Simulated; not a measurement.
# C4H7N3Si: results and run times by method

C4H7N3Si (SMILES C=Nc1cnn([SiH3])c1) has 15 atoms, and is taken here as neutral and with spin multiplicity 1. A run at the r²SCAN-D4/def2-SVP level (151 basis functions) took 2.2 s, on 4 threads of an Arm Neoverse V1. Every run below took under ten seconds.

Neighbour distances include: Si–N 1.76 Å, N–N 1.35 Å, C–N 1.26 to 1.38 Å, C–C 1.38 to 1.42 Å. Single points, run with an electronic-structure code. Each one ran with 4 threads of an Arm Neoverse V1.

| Method | Basis | Energy (hartree) | Wall time | Notes |
| --- | --- | --- | --- | --- |
| r²SCAN-D4 | def2-SVP (151 functions) | −609.80788 | 2.2 s | no search from other starts |
| HF | STO-3G (51 functions) | −600.47124 | 0.24 s |  |

No ratio is drawn from the two times, since the runs differ in settings.

The r²SCAN-D4/def2-SVP run was launched with `dft run input.yaml --threads 4 --pin off --max-ram 7830MiB --events-out events.jsonl --progress --plain --runs-dir runs`.

Times are wall-clock times, each measured once on a shared host, where other jobs can slow it. The program was a development build of December 2026, and later builds may differ in speed. Unless noted, its times include a search for a lower state from other starts. Results belong to these settings; their convergence is not shown here.
